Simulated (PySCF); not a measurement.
# What BP86 and PBE0 cost for C4H2BrO2

C4H2BrO2 (SMILES [O-]c1occc1Br) has 9 atoms, and is taken here with a charge of −1 and with spin multiplicity 1. An NMR calculation at the PBE0/pcSseg-1 level (153 basis functions) finished in 18 s in PySCF, on 1 thread of an Arm Neoverse V2.

Neighbour distances: C–Br 1.89 Å, C–O 1.23 to 1.40 Å, C–C 1.35 to 1.41 Å, C–H 1.07 Å. NMR calculations, run with PySCF 2.14.0 (with in-house routines). Settings: density fitting. Each one ran with 1 thread of an Arm Neoverse V2.

| Method | Basis | Mean C shielding (ppm) | Mean H shielding (ppm) | HOMO–LUMO gap (eV) | Wall time | Notes |
| --- | --- | --- | --- | --- | --- | --- |
| BP86 | pcSseg-0 (83 functions) | 69.3 | 27.72 | 3.26 | 8.4 s |  |
| LC-ωPBE | pcSseg-1 (153 functions) | 66.1 | 25.23 | 10.40 | 18 s | continuum solvent, dimethylsulfoxide; also field gradients |
| PBE0 | pcSseg-1 (153 functions) | 68.0 | 25.80 | 5.11 | 18 s | also field gradients and fields on a grid |

No ratio to BP86/pcSseg-0 is drawn for LC-ωPBE/pcSseg-1 or PBE0/pcSseg-1, since the runs differ in settings.

Each time is the wall time of a single run on a shared host, where other jobs can slow it. The results hold for the settings shown, and need not be converged.
